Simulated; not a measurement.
# C2H7P at 2 levels of theory: results, times and hardware

C2H7P (SMILES CPC) has 10 atoms, and is taken here as neutral and with spin multiplicity 3, which need not be its ground state. A run at the CCSD(T)/ANO-RCC-VDZP level (81 basis functions) needed 17 s, on 1 thread of an Arm Neoverse V2.

Neighbour distances: C–P 1.84 Å, P–H 1.42 Å, C–H 1.09 Å. Single point, computed with an electronic-structure code. Settings: ANO-RCC-VDZP (81 functions); unrestricted. CCSD(T) (7 frozen orbitals) took 17 s on 1 thread of an Arm Neoverse V2. Result: energy −421.73072 hartree, correlation energy −0.47911 hartree.

Another geometry was used too. Neighbour distances: C–P 1.75 to 1.90 Å, P–H 1.28 Å, C–H 1.02 to 1.16 Å. No bond of normal length joins C2H6P and H, which come within 1.47 Å. The geometry need not be a minimum. Single point with forces, run with an electronic-structure code. Settings: 6-31G (45 functions); unrestricted. PBE0-DH (7 frozen orbitals) took 1.9 s on 4 threads of an Arm Neoverse V1. Result: energy −421.10996 hartree.

The CCSD(T)/ANO-RCC-VDZP run was launched with `dft run input.yaml --threads 1 --pin off --max-ram 3480MiB --events-out events.jsonl --progress --plain --runs-dir runs`.

Times are wall-clock times, each measured once on a shared host, where other jobs can slow it. The program was a development build of December 2026, and later builds may differ in speed. Unless noted, its times include a search for a lower state from other starts. Results belong to these settings; their convergence is not shown here.
